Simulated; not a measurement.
# The cost of calculations on ZnB2NH3

ZnB2NH3 (SMILES B=N[BH][ZnH]) has 7 atoms, and is taken here as neutral and with spin multiplicity 1. A run at the r²SCAN-D4/def2-SVP level (88 basis functions) finished in 2.5 s, on 2 threads of an Intel Xeon at 2.5 GHz (Skylake/Cascade Lake). Every run below took under ten seconds.

Neighbour distances: Zn–B 2.04 Å, B–N 1.26 to 1.38 Å, Zn–H 1.60 Å, B–H 1.14 to 1.17 Å. Single points, run with an electronic-structure code. Each one ran with 2 threads of an Intel Xeon at 2.5 GHz (Skylake/Cascade Lake).

| Method | Basis | Energy (hartree) | HOMO–LUMO gap (eV) | Wall time | Notes |
| --- | --- | --- | --- | --- | --- |
| r²SCAN-D4 | def2-SVP (88 functions) | −1885.21141 | 2.75 | 2.5 s | no search from other starts |
| HF | STO-3G (36 functions) | −1861.43620 | – | 1.8 s |  |

No cost ratio is given, since the runs differ in settings.

The r²SCAN-D4/def2-SVP run was launched with `dft run input.yaml --threads 2 --pin off --max-ram 4350MiB --events-out events.jsonl --progress --plain --runs-dir runs`.

Each time is the wall time of a single run on a host shared with other jobs, which makes it rough. The times of the program are those of a development build of December 2026. Unless noted, its times include a search for a lower state from other starts. Results belong to these settings; their convergence is not shown here.
